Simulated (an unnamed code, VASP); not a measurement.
# The cost of calculations on In2AsN

The system is a crystal of composition In2AsN. A run at the HSE06 level (4 atoms, 4×4×4 k mesh) needed 18 min in VASP, with 4 MPI ranks on an Intel Xeon Platinum 8375C (Ice Lake).

Cell: 4 atoms, space group P-4m2, edges of 3.929, 3.929 and 5.523 Å, angles of 90°, 21.31 Å³ per atom. Single points with forces and stress, computed with VASP 6.6.1. Settings: no spin polarisation.

| Method | Basis | k mesh | Gap (eV) | Pressure (GPa) | Largest force (eV/Å) | Wall time | Hardware |
| --- | --- | --- | --- | --- | --- | --- | --- |
| PBE | PAW (As, In_d, N), 520 eV | 6×6×6 | none | 2.9 | 0.018 | 38 s | 1 MPI rank, Intel Xeon 6975P-C (Granite Rapids) |
| r²SCAN | PAW (As, In_d, N), 660 eV | 4×4×4 | none | 0.3 | 0.013 | 2.3 min | 1 MPI rank, Intel Xeon (Emerald Rapids) |
| HSE06 | PAW (As, In_d, N), 520 eV | 4×4×4 | none | −0.4 | 0.002 | 18 min | 4 MPI ranks, Intel Xeon Platinum 8375C (Ice Lake) |

No ratio to PBE is drawn for r²SCAN or HSE06, since the runs differ in hardware and settings. The times of r²SCAN and HSE06 include a first step with PBE, which took 26 s and 13 s.

Starting cell: 8 atoms, space group P-4m2, edges of 4.008, 4.008 and 10.912 Å, angles of 90°, 21.92 Å³ per atom. Relaxation of cell and atoms, run with the unnamed code. Settings: plane waves to 500 eV with PAW; a 6×6×2 k mesh; no spin polarisation; r²SCAN. Result: relaxed volume 21.16 Å³/atom, no gap.

Each step of the HSE06 run was launched with `mpirun -np 4 vasp_std > vasp.out`.

Each time is the wall time of a single run on a shared host, where other jobs can slow it. The unnamed code was a development build of December 2026. The results hold for the settings shown, and need not be converged.
